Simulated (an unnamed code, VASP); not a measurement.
# The cost of calculations on BeZrTe3

The system is a crystal of composition BeZrTe3. A relaxation of cell and atoms at the r²SCAN+rVV10 level (5 atoms, 4×4×4 k mesh) took 58 min in VASP, with 1 MPI rank on an AMD EPYC (Zen 5).

Starting cell: 5 atoms, space group R3m, edges of 5.205 Å, angles of 89.2°, 28.19 Å³ per atom. Relaxation of cell and atoms, computed with VASP 6.6.1. Settings: plane waves to 660 eV with PAW (Be, Te, Zr_sv); a 4×4×4 k mesh; no spin polarisation. r²SCAN+rVV10 took 58 min with 1 MPI rank on an AMD EPYC (Zen 5). Result: relaxed volume 30.09 Å³/atom, no gap.

The time of r²SCAN+rVV10 includes a first relaxation with PBE, which took 9.1 min.

Starting cell: 5 atoms, space group R3m, edges of 10.291 Å, angles of 23°, 29.24 Å³ per atom. Relaxation of cell and atoms, computed with the unnamed code. Further output: fields on a grid. Settings: plane waves to 420 eV with PAW; a 6×6×6 k mesh; no spin polarisation; PBEsol. Result: relaxed volume 28.18 Å³/atom, no gap.

Each step of the r²SCAN+rVV10 run was launched with `mpirun -np 1 vasp_std > vasp.out`.

Times are wall-clock times, each measured once on a host shared with other jobs, which makes it rough. The unnamed code was a development build of December 2026. The results hold for the settings shown, and need not be converged.
